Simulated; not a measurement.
# What PBE and PBE0 cost for Si2N4

Si2N4 has 6 atoms, and is taken here with a charge of +1 and with spin multiplicity 2. A run at the PBE0-D4/def2-TZVP level (198 basis functions) finished in 7.5 s, on 2 threads of an Arm Neoverse V2, building on an earlier run. Every run below took under a minute.

Neighbour distances: Si–N 1.66 to 2.07 Å, N–N 1.18 Å. Single points, computed with an electronic-structure code. Settings: def2-TZVP (198 functions); unrestricted; no search from other starts; started from an earlier run. Hardware for each run: 2 threads of an Arm Neoverse V2.
- PBE-D4: 4.5 s; energy −797.22307 hartree
- r²SCAN-D4: 12 s; energy −797.56116 hartree
- PBE0-D4: 7.5 s; energy −797.23069 hartree

No ratio to PBE-D4 is drawn for r²SCAN-D4 or PBE0-D4, because of a start from an earlier run.

The PBE0-D4 run was launched with `dft run in.yaml --threads 2 --pin off --events-out ev --progress --plain --max-ram 4352MiB`.

Times are wall-clock times, each measured once on a shared host, where other jobs can slow it. The program was a development build of December 2026, and later builds may differ in speed. The results hold for the settings shown, and need not be converged.
